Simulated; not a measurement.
# Timings for C22H24S3Si2: PBE, PBE0 and more

C22H24S3Si2 (SMILES C[Si](C)(C)C#Cc1ccc(-c2ccc(-c3ccc(C#C[Si](C)(C)C)s3)s2)s1) has 51 atoms, and is taken here as neutral and with spin multiplicity 1. A run at the PBE0-D4/def2-TZVP level (1011 basis functions) took 13 s, on one NVIDIA H100 GPU and 2 threads of an AMD EPYC 7R13 (Zen 3), building on an earlier run.

Neighbour distances: C–S 1.75 to 1.76 Å, Si–C 1.85 to 1.89 Å, C–C 1.24 to 1.44 Å, C–H 1.10 to 1.11 Å. Single points, computed with an electronic-structure code. Settings: def2-TZVP (1011 functions); no search from other starts; density fitting; started from an earlier run. Hardware for each run: one NVIDIA H100 GPU and 2 threads of an AMD EPYC 7R13 (Zen 3).
- PBE-D4: 17 s; energy −2624.85315 hartree, HOMO–LUMO gap 1.79 eV
- r²SCAN-D4 (also forces): 15 s; energy −2626.10344 hartree, HOMO–LUMO gap 1.93 eV, dipole 0.53 D
- PBE0-D4 (also forces): 13 s; energy −2625.06855 hartree, HOMO–LUMO gap 3.09 eV, dipole 0.52 D

No ratio to PBE-D4 is drawn for r²SCAN-D4 or PBE0-D4, since the runs differ in settings.

The PBE0-D4 run was launched with `dft run in.yaml --threads 2 --pin off --events-out ev --progress --plain --max-ram 32768MiB --backend cuda --devices 0, --max-vram 18GiB`.

Times are wall-clock times, each measured once on a host shared with other jobs, which makes it rough. Other jobs may have used the GPU too. The program was a development build of December 2026, and later builds may differ in speed. The results hold for the settings shown, and need not be converged.
